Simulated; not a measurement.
# Timings for GdN3F2: PBE and r²SCAN

The system is a crystal of composition GdN3F2. A run at the r²SCAN level (6 atoms, 10×10×6 k mesh) finished in 5.8 min, on 1 thread of an Intel Xeon at 2.7 GHz. Every run below took under ten minutes.

Cell: 6 atoms, space group Pmm2, edges of 3.499, 3.891 and 8.453 Å, angles of 90°, 19.18 Å³ per atom. Single points with populations, run with an electronic-structure code. Settings: a 10×10×6 k mesh; spin-polarised. Each one ran with 1 thread of an Intel Xeon at 2.7 GHz.
- PBE (plane waves to 420 eV with PAW; started from an earlier run; also analysis of states): 1.7 min; gap 0.11 eV, net moment 5.00 μB
- r²SCAN (plane waves to 500 eV with PAW; also forces and stress): 5.8 min; gap 0.67 eV, pressure −2.1 GPa, largest force 1.257 eV/Å, net moment 5.00 μB

No ratio is drawn from the two times, since the runs differ in settings. The forces show that the atoms are well away from equilibrium.

The r²SCAN run was launched with `dft run input.yaml --threads 1 --pin off --max-ram 2560MiB --backend cpu --events-out ev --progress --plain --runs-dir out`.

Each time is the wall time of a single run on a shared host, where other jobs can slow it. The times of the program are those of a development build of December 2026. With spin, its times can include a search for a lower state. Gaps are read on the k mesh, which can miss the band edges. Some runs may not have reached the lowest state. Results belong to these settings; their convergence is not shown here.
